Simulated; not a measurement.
# CH11PSi4 at 2 levels of theory: results, times and hardware

CH11PSi4 (SMILES [SiH3][Si]1([SiH3])C[SiH2]P1) has 17 atoms, and is taken here as neutral and with spin multiplicity 1. A run at the r²SCAN-D4/def2-SVP level (159 basis functions) finished in 2.7 s, on 4 threads of an Arm Neoverse V1.

Neighbour distances include: Si–P 2.25 to 2.30 Å, Si–Si 2.34 Å, Si–C 1.91 to 1.95 Å, P–H 1.38 Å. Single points, computed with an electronic-structure code. Hardware for each run: 4 threads of an Arm Neoverse V1.
- r²SCAN-D4 (def2-SVP, 159 functions; no search from other starts): 2.7 s; energy −1543.39532 hartree
- HF (STO-3G, 61 functions): 0.30 s; energy −1523.20392 hartree

No cost ratio is given, since the runs differ in settings.

The r²SCAN-D4/def2-SVP run was launched with `dft run input.yaml --threads 4 --pin off --max-ram 7830MiB --events-out events.jsonl --progress --plain --runs-dir runs`.

Each time is the wall time of a single run on a host shared with other jobs, which makes it rough. The times of the program are those of a development build of December 2026. Unless noted, its times include a search for a lower state from other starts. Results belong to these settings; their convergence is not shown here.
